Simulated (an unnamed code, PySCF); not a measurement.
# Timings for Re3: PBE, RPA@PBE and more

Re3 has 3 atoms, and is taken here with a charge of +1 and with spin multiplicity 3, which need not be its ground state. A run at the RPA@PBE/def2-TZVP level (120 basis functions) took 16 s in the unnamed code, on 4 threads of an Intel Xeon at 2.5 GHz, building on an earlier run.

Neighbour distances: Re–Re 2.23 to 2.35 Å. Single points, computed with the unnamed code. Settings: def2-TZVP (120 functions); unrestricted; core potential; started from an earlier run. Hardware for each run: 4 threads of an Intel Xeon at 2.5 GHz.

| Method | Energy (hartree) | Correlation energy (hartree) | Wall time | Notes |
| --- | --- | --- | --- | --- |
| PBE-D4 | −234.64628 | – | 15 s | no search from other starts |
| revPBE-D4 | −234.75335 | – | 15 s | no search from other starts |
| r²SCAN-D4 | −234.59997 | – | 8.5 s | no search from other starts |
| B3LYP-D4 | −234.53349 | – | 15 s | no search from other starts |
| HSE06-D4 | −234.42948 | – | 7.0 s | no search from other starts |
| PBE0-D4 | −234.42761 | – | 2.8 min |  |
| B2PLYP | −233.99784 | – | 14 s | no frozen orbitals; no search from other starts |
| RPA@PBE | −233.67438 | −1.73951 | 16 s | no frozen orbitals; no search from other starts |

No ratio to PBE-D4 is drawn for the higher levels, because of different settings or a start from an earlier run. ⟨S²⟩ of the unrestricted determinant reaches 5.19, against 2.00 for a pure spin state.

Another geometry was used too. Neighbour distances: Re–Re 2.28 to 2.29 Å. Single points with forces, computed with PySCF 2.14.0. Settings: Re def2-SVP with ECP60 (96 functions); unrestricted; density fitting; started from an earlier run. Each one ran with 2 threads of an Intel Xeon at 2.8 GHz (Skylake/Cascade Lake).

| Method | Energy (hartree) |
| --- | --- |
| revPBE | −234.71454 |
| r²SCAN | −234.56165 |
| HF | −232.09785 |

No ratio to revPBE is drawn for r²SCAN, because of a start from an earlier run. ⟨S²⟩ of the unrestricted determinant reaches 5.61, against 2.00 for a pure spin state.

The RPA@PBE/def2-TZVP run was launched with `dft run in.yaml --threads 4 --pin off --events-out ev --progress --plain --max-ram 3916MiB`.

Times are wall-clock times, each measured once on a host shared with other jobs, which makes it rough. The times of the unnamed code are those of a development build of December 2026. Unless noted, its times include a search for a lower state from other starts. Results belong to these settings; their convergence is not shown here.
